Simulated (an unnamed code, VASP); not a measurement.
# How long does HSE06 take for Tl2TeCl6?

The system is a crystal of composition Tl2TeCl6. A run at the HSE06 level (9 atoms, 4×4×4 k mesh) took 2.3 min in the unnamed code, on 4 threads of an Intel Xeon Platinum 8488C (Sapphire Rapids).

Cell: 9 atoms, space group Fm-3m, edges of 7.177 Å, angles of 60°, 29.05 Å³ per atom. Single points with forces, stress, DOS, Bader charges, populations and fields on a grid, computed with the unnamed code. Settings: no spin polarisation. Each one ran with 4 threads of an Intel Xeon Platinum 8488C (Sapphire Rapids).
- r²SCAN (plane waves to 500 eV with PAW (an earlier set); 6×6×6 mesh; also bands on a path): 26 s; gap 2.70 eV, pressure 0.0 GPa, largest force 0.004 eV/Å
- HSE06 (plane waves to 420 eV with PAW (an earlier set); 4×4×4 mesh; also bands on a path): 2.3 min; gap 3.19 eV, pressure 0.3 GPa, largest force 0.195 eV/Å
- PBE0 (plane waves to 420 eV with PAW (an earlier set); 4×4×4 mesh): 49 s; gap 3.88 eV, pressure 0.2 GPa, largest force 0.202 eV/Å

No ratio to r²SCAN is drawn for HSE06 or PBE0, since the runs differ in settings.

Starting cell: 9 atoms, space group Fm-3m, edges of 7.070 Å, angles of 60°, 27.77 Å³ per atom. Relaxation of cell and atoms, computed with the unnamed code. Further output: fields on a grid. Settings: plane waves to 500 eV with PAW; a 4×4×4 k mesh; no spin polarisation. r²SCAN+rVV10 took 37 s on 4 threads of an Arm Neoverse V1. Result: relaxed volume 27.79 Å³/atom, gap 2.59 eV.

Another cell: 9 atoms, space group Fm-3m, edges of 7.147 Å, angles of 60°, 28.68 Å³ per atom. Single point with forces and stress, computed with VASP 6.6.1. Settings: plane waves to 520 eV with PAW (Cl, Te, Tl_d); a 5×5×5 k mesh; no spin polarisation; PBE. Result: gap 2.49 eV, pressure 1.2 GPa, largest force 0.026 eV/Å.

The HSE06 run was launched with `dft run input.yaml --threads 4 --pin off --max-ram 10240MiB --backend cpu --events-out ev --progress --plain --runs-dir out`.

Each time is the wall time of a single run on a host shared with other jobs, which makes it rough. The times of the unnamed code are those of a development build of December 2026. Gaps are read on the k mesh, which can miss the band edges. Results belong to these settings; their convergence is not shown here.
